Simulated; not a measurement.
# The cost of calculations on C4H7AlBrN

C4H7AlBrN (SMILES [Br][AlH][N]1C=CCC1) has 14 atoms, and is taken here as neutral and with spin multiplicity 1. A run at the CCSD(T)/def2-SVP level (155 basis functions) took 57 s, on 4 threads of an Arm Neoverse V1.

Neighbour distances include: Al–Br 2.26 Å, Al–N 1.79 Å, C–N 1.40 to 1.49 Å, C–C 1.35 to 1.55 Å. Single points, run with an electronic-structure code. Hardware for each run: 4 threads of an Arm Neoverse V1.

| Method | Basis | Energy (hartree) | Correlation energy (hartree) | Wall time | Notes |
| --- | --- | --- | --- | --- | --- |
| MP2 | def2-TZVPP (343 functions) | −3025.70182 | −1.20704 | 15 s | 19 frozen orbitals |
| CCSD(T) | def2-SVP (155 functions) | −3024.94318 | −1.07935 | 57 s | 19 frozen orbitals |

No cost ratio is given, since the runs differ in settings.

Another geometry was used too. Neighbour distances include: Al–Br 2.24 Å, Al–N 1.79 Å, C–N 1.40 to 1.48 Å, C–C 1.33 to 1.54 Å. Single point, run with an electronic-structure code. Settings: def2-SVP (155 functions); no search from other starts. r²SCAN-D4 took 2.8 s on 4 threads of an Arm Neoverse V1. Result: energy −3027.34580 hartree.

The CCSD(T)/def2-SVP run was launched with `dft run input.yaml --threads 4 --pin off --max-ram 7830MiB --events-out events.jsonl --progress --plain --runs-dir runs`.

Times are wall-clock times, each measured once on a shared host, where other jobs can slow it. The program was a development build of December 2026, and later builds may differ in speed. Unless noted, its times include a search for a lower state from other starts. The results hold for the settings shown, and need not be converged.
